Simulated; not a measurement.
# C2H5MgO at 2 levels of theory: results, times and hardware

C2H5MgO has 9 atoms, and is taken here as neutral and with spin multiplicity 2. A run at the r²SCAN-D4/def2-SVP level (85 basis functions) finished in 2.2 s, on 2 threads of an Arm Neoverse V2.

Neighbour distances include: Mg–O 1.92 Å, Mg–C 2.40 to 2.70 Å, C–O 1.26 Å, C–C 1.38 Å. Single points, computed with an electronic-structure code. Settings: unrestricted. Each one ran with 2 threads of an Arm Neoverse V2.

| Method | Basis | Energy (hartree) | Wall time | Notes |
| --- | --- | --- | --- | --- |
| r²SCAN-D4 | def2-SVP (85 functions) | −354.12993 | 2.2 s | no search from other starts |
| HF | STO-3G (29 functions) | −348.53437 | 0.18 s |  |

No cost ratio is given, since the runs differ in settings. ⟨S²⟩ of the unrestricted determinant reaches 0.97, against 0.75 for a pure spin state.

The r²SCAN-D4/def2-SVP run was launched with `dft run input.yaml --threads 2 --pin off --max-ram 4350MiB --events-out events.jsonl --progress --plain --runs-dir runs`.

Times are wall-clock times, each measured once on a shared host, where other jobs can slow it. The times of the program are those of a development build of December 2026. Unless noted, its times include a search for a lower state from other starts. The results hold for the settings shown, and need not be converged.
